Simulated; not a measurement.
What PBE and CCSD(T) cost for C2H5Te

C2H5Te has 8 atoms, and is taken here with a charge of +1 and with spin multiplicity 1. A run at the CCSD(T)/def2-TZVPP level (182 basis functions) needed 75 s, on 2 threads of an Arm Neoverse V1. Every run below took under five minutes.

Neighbour distances: C–Te 2.10 Å, C–C 1.32 Å, Te–H 1.66 to 1.67 Å, C–H 1.08 to 1.09 Å. Single points, run with an electronic-structure code. Settings: def2-TZVPP (182 functions); core potential. Each run used 2 threads of an Arm Neoverse V1.

Method     Energy (hartree)  Correlation energy (hartree)  HOMO–LUMO gap (eV)  Wall time  Notes
PBE-D4     −346.82704        –                             –                   1.9 s
r²SCAN-D4  −346.99348        –                             –                   4.2 s
B3LYP-D4   −347.04286        –                             –                   2.6 s
PBE0-D4    −346.85272        –                             6.83                2.8 s
ωB97M-V    −346.85881        –                             –                   9.0 s
CCSD(T)    −346.18565        −0.82314                      –                   75 s       6 frozen orbitals

On like hardware and at like settings, r²SCAN-D4 took about 2.3 times as long as PBE-D4, ωB97M-V about 4.9 times and CCSD(T) about 41 times.

The CCSD(T) run was launched with:
    dft run in.yaml --threads 2 --pin off --events-out ev --progress --plain --max-ram 4352MiB

Each time is the wall time of a single run on a shared host, where other jobs can slow it. The program was a development build of December 2026, and later builds may differ in speed. Unless noted, its times include a search for a lower state from other starts. The results hold for the settings shown, and need not be converged.
